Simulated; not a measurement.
Mg2H: results and run times by method

Mg2H has 3 atoms, and is taken here with a charge of −1 and with spin multiplicity 3, which need not be its ground state. A run at the PBE0-D4/def2-TZVPD level (79 basis functions) took 4.3 s, on 4 threads of an Arm Neoverse V2. Every run below took under ten seconds.

Neighbour distances: Mg–Mg 3.05 Å, Mg–H 1.74 Å. Single points, run with an electronic-structure code. Settings: def2-TZVPD (79 functions); unrestricted; no search from other starts. Each run used 4 threads of an Arm Neoverse V2.

Method     Energy (hartree)  Wall time  Notes
PBE-D4     −400.47576        1.2 s      started from an earlier run
r²SCAN-D4  −400.66670        8.5 s      started from an earlier run
PBE0-D4    −400.51247        4.3 s

No ratio to PBE-D4 is drawn for r²SCAN-D4 or PBE0-D4, because of different settings or a start from an earlier run. The highest filled level lies above zero in at least one run, where the extra charge is then held only by the finite basis.

The PBE0-D4 run was launched with:
    dft run in.yaml --threads 4 --pin off --events-out ev --progress --plain --max-ram 3916MiB

Each time is the wall time of a single run on a host shared with other jobs, which makes it rough. The times of the program are those of a development build of December 2026. The results hold for the settings shown, and need not be converged.
